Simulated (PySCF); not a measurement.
# Timings for C5H11NOSi: mPW1PW91 and PBE0

C5H11NOSi (SMILES CC(=O)NC1C[SiH2]C1) has 19 atoms, and is taken here as neutral and with spin multiplicity 1. An NMR calculation at the PBE0/pcSseg-1 level (198 basis functions) took 29 s in PySCF, on 1 thread of an Arm Neoverse V2. Every run below took under a minute.

Neighbour distances include: Si–C 1.90 Å, C–O 1.21 Å, C–N 1.37 to 1.44 Å, C–C 1.51 to 1.55 Å. NMR calculations, computed with PySCF 2.14.0 (with in-house routines). Settings: pcSseg-1 (198 functions); density fitting. Each run used 1 thread of an Arm Neoverse V2.

| Method | Mean C shielding (ppm) | Mean H shielding (ppm) | HOMO–LUMO gap (eV) | Wall time | Notes |
| --- | --- | --- | --- | --- | --- |
| PBE0 | 128.4 | 28.50 | 7.58 | 29 s | continuum solvent, water |
| mPW1PW91 | 128.0 | 28.76 | 7.56 | 29 s |  |

No cost ratio is given, since the runs differ in settings.

Times are wall-clock times, each measured once on a host shared with other jobs, which makes it rough. Results belong to these settings; their convergence is not shown here.
